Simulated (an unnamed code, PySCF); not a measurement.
# The cost of calculations on C5H6N2Si

C5H6N2Si (SMILES N#Cc1cccn1[SiH3]) has 14 atoms, and is taken here as neutral and with spin multiplicity 1. A run at the CCSD(T)/def2-SVP level (146 basis functions) finished in 88 s in the unnamed code, on 2 threads of an Intel Xeon at 2.5 GHz (Skylake/Cascade Lake).

Neighbour distances include: Si–N 1.79 Å, C–N 1.16 to 1.40 Å, C–C 1.38 to 1.42 Å, Si–H 1.48 Å. Single points, run with the unnamed code. Each one ran with 2 threads of an Intel Xeon at 2.5 GHz (Skylake/Cascade Lake).

| Method | Basis | Energy (hartree) | Correlation energy (hartree) | Wall time | Notes |
| --- | --- | --- | --- | --- | --- |
| MP2 | def2-TZVPP (343 functions) | −592.07609 | −1.29545 | 51 s | 12 frozen orbitals |
| CCSD(T) | def2-SVP (146 functions) | −591.49416 | −1.15431 | 88 s | 12 frozen orbitals |

No cost ratio is given, since the runs differ in settings.

Another geometry was used too. Neighbour distances include: Si–N 1.79 Å, C–N 1.16 to 1.39 Å, C–C 1.38 to 1.42 Å, Si–H 1.49 Å. NMR calculation, computed with PySCF 2.14.0 (with in-house routines). Settings: pcSseg-1 (173 functions); density fitting; ωB97X-D. Result: mean C shielding 60.3 ppm, mean H shielding 25.46 ppm, HOMO–LUMO gap 9.40 eV.

Another geometry was used too. Neighbour distances include: Si–N 1.76 Å, C–N 1.15 to 1.38 Å, C–C 1.37 to 1.41 Å, Si–H 1.46 Å. Single point, run with the unnamed code. Settings: def2-SVP (146 functions); no search from other starts. r²SCAN-D4 took 6.3 s on 2 threads of an Intel Xeon at 2.5 GHz (Skylake/Cascade Lake). Result: energy −592.60997 hartree, HOMO–LUMO gap 4.45 eV.

The CCSD(T)/def2-SVP run was launched with `dft run input.yaml --threads 2 --pin off --max-ram 5220MiB --events-out events.jsonl --progress --plain --runs-dir runs`.

Each time is the wall time of a single run on a shared host, where other jobs can slow it. The unnamed code was a development build of December 2026, and later builds may differ in speed. Unless noted, its times include a search for a lower state from other starts. Results belong to these settings; their convergence is not shown here.
